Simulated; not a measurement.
Si2H4O at 11 levels of theory: results, times and hardware

Si2H4O has 7 atoms, and is taken here as neutral and with spin multiplicity 1. A run at the CCSD(T)/def2-TZVPP level (171 basis functions) took 21 s, on 4 threads of an Intel Xeon at 2.5 GHz.

Neighbour distances: Si–Si 2.35 Å, Si–O 1.52 Å, Si–H 1.48 to 1.50 Å. The geometry need not be a minimum. Single points, run with an electronic-structure code. Hardware for each run: 4 threads of an Intel Xeon at 2.5 GHz.

Method     Basis                       Energy (hartree)  Correlation energy (hartree)  HOMO–LUMO gap (eV)  Wall time  Notes
LDA        def2-TZVPP (171 functions)  −653.76510        –                             –                   1.6 s
PBE-D4     def2-TZVPP (171 functions)  −656.27616        –                             –                   2.0 s
B97M-V     def2-TZVPP (171 functions)  −656.48073        –                             –                   6.0 s
r²SCAN-D4  def2-TZVPP (171 functions)  −656.56170        –                             –                   3.4 s
B3LYP-D4   def2-TZVPP (171 functions)  −656.70823        –                             –                   2.6 s
PBE0-D4    def2-TZVPP (171 functions)  −656.32581        –                             5.26                2.6 s
ωB97M-V    def2-TZVPP (171 functions)  −656.57777        –                             –                   6.5 s
PBE-QIDH   def2-TZVPP (171 functions)  −656.13900        –                             –                   4.5 s      11 frozen orbitals
MP2        def2-QZVPP (317 functions)  −655.63461        −0.51898                      –                   16 s       11 frozen orbitals
RPA@PBE    def2-TZVPP (171 functions)  −655.88089        −0.83873                      –                   6.0 s      11 frozen orbitals
CCSD(T)    def2-TZVPP (171 functions)  −655.62822        −0.53461                      –                   21 s       11 frozen orbitals

At the same numerical settings on the same kind of machine, PBE-QIDH/def2-TZVPP took about 2.2 times as long as PBE-D4/def2-TZVPP, RPA@PBE/def2-TZVPP about 3.0 times and CCSD(T)/def2-TZVPP about 10 times. No ratio to PBE-D4/def2-TZVPP is drawn for MP2/def2-QZVPP, since the runs differ in settings.

The CCSD(T)/def2-TZVPP run was launched with:
    dft run in.yaml --threads 4 --pin off --events-out ev --progress --plain --max-ram 9574MiB

Times are wall-clock times, each measured once on a host shared with other jobs, which makes it rough. The program was a development build of December 2026, and later builds may differ in speed. Unless noted, its times include a search for a lower state from other starts. The results hold for the settings shown, and need not be converged.
